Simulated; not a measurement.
Mg2EuBi2 at 5 levels of theory: results, times and hardware

The system is a crystal of composition Mg2EuBi2. A run at the HSE06 level (5 atoms, 6×6×4 k mesh) finished in 3.5 min, on 4 threads of an Arm Neoverse V2, building on an earlier run. Every run below took under five minutes.

Starting cell: 5 atoms, space group P-3m1, edges of 4.772, 4.772 and 7.837 Å, angles of 90°, 90° and 120°, 30.90 Å³ per atom. Relaxations of cell and atoms, computed with an electronic-structure code. Settings: a 7×7×4 k mesh; spin-polarised. Hardware for each run: 2 threads of an Intel Xeon 6975P-C (Granite Rapids).

Method  Basis        Relaxed volume (Å³/atom)  Gap (eV)  Net moment (μB)  Wall time  Notes
BLYP    PAW, 420 eV  33.48                     –         6.99             30 s       also fields on a grid
PBEsol  PAW, 420 eV  30.24                     none      7.00             38 s       also fields on a grid
r²SCAN  PAW, 500 eV  31.31                     0.22      7.00             68 s

No ratio to BLYP is drawn for r²SCAN, since the runs differ in settings.

Another cell: 5 atoms, space group P-3m1, edges of 4.845, 4.845 and 7.913 Å, angles of 90°, 90° and 120°, 32.17 Å³ per atom. Single points with forces, stress and populations, run with an electronic-structure code. Settings: plane waves to 420 eV with PAW; a 6×6×4 k mesh. Hardware for each run: 4 threads of an Arm Neoverse V2.

Method  Gap (eV)  Pressure (GPa)  Largest force (eV/Å)  Net moment (μB)  Wall time  Notes
PBE+U   none      −0.6            0.135                 –                12 s       U = 6 eV on Eu; no spin polarisation
HSE06   0.69      −0.7            0.132                 7.00             3.5 min    spin-polarised; started from an earlier run; also fields on a grid

No cost ratio is given, since the runs differ in settings.

The HSE06 run was launched with:
    dft run input.yaml --threads 4 --pin off --max-ram 7168MiB --backend cpu --events-out ev --progress --plain --runs-dir out

Each time is the wall time of a single run on a host shared with other jobs, which makes it rough. The times of the program are those of a development build of December 2026. With spin, its times can include a search for a lower state. Gaps are read on the k mesh, which can miss the band edges. Some runs may not have reached the lowest state. The results hold for the settings shown, and need not be converged.
